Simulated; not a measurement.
# The cost of calculations on PrPd2Si2

The system is a crystal of composition PrPd2Si2. A run at the r²SCAN level (5 atoms, 9×9×9 k mesh) took 2.1 min, on 2 threads of an AMD EPYC 9R45 (Zen 5). Every run below took under five minutes.

Cell: 5 atoms, space group I4/mmm, edges of 5.771 Å, angles of 137.1°, 137.1° and 62.3°, 17.59 Å³ per atom. Single points with forces, stress and fields on a grid, run with an electronic-structure code. Settings: a 9×9×9 k mesh.
- PBE (plane waves to 420 eV with PAW; no spin polarisation): 16 s on 2 threads of an Arm Neoverse V1; no gap, pressure 1.3 GPa, largest force 1.042 eV/Å
- r²SCAN (plane waves to 500 eV with PAW; spin-polarised; also bands on a path and band characters): 2.1 min on 2 threads of an AMD EPYC 9R45 (Zen 5); no gap, pressure 2.5 GPa, net moment 2.21 μB

No cost ratio is given, since the runs differ in hardware and settings. The forces show that the atoms are well away from equilibrium.

The r²SCAN run was launched with `dft run input.yaml --threads 2 --pin off --max-ram 5632MiB --backend cpu --events-out ev --progress --plain --runs-dir out`.

Times are wall-clock times, each measured once on a shared host, where other jobs can slow it. The times of the program are those of a development build of December 2026. With spin, its times can include a search for a lower state. Some runs may not have reached the lowest state. Results belong to these settings; their convergence is not shown here.
